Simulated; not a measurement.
# How long does r²SCAN take for TiSb?

The system is a crystal of composition TiSb. A relaxation of cell and atoms at the r²SCAN level (2 atoms, 6×6×6 k mesh) needed 10 s, on 1 thread of a virtual AMD Turin (Zen 5).

Starting cell: 2 atoms, space group Pm-3m, edges of 3.595 Å, angles of 90°, 23.23 Å³ per atom. Relaxations of cell and atoms, computed with an electronic-structure code. Settings: a 6×6×6 k mesh; no spin polarisation.

| Method | Basis | Relaxed volume (Å³/atom) | Gap (eV) | Wall time | Hardware |
| --- | --- | --- | --- | --- | --- |
| PBE | PAW, 420 eV | 20.00 | none | 4.4 s | 1 thread, Arm Neoverse V1 |
| r²SCAN | PAW, 500 eV | 19.70 | none | 10 s | 1 thread, virtual AMD Turin (Zen 5) |

No cost ratio is given, since the runs differ in hardware and settings.

The r²SCAN run was launched with `dft run input.yaml --threads 1 --pin off --max-ram 3072MiB --backend cpu --events-out ev --progress --plain --runs-dir out`.

Times are wall-clock times, each measured once on a shared host, where other jobs can slow it. The program was a development build of December 2026, and later builds may differ in speed. Results belong to these settings; their convergence is not shown here.
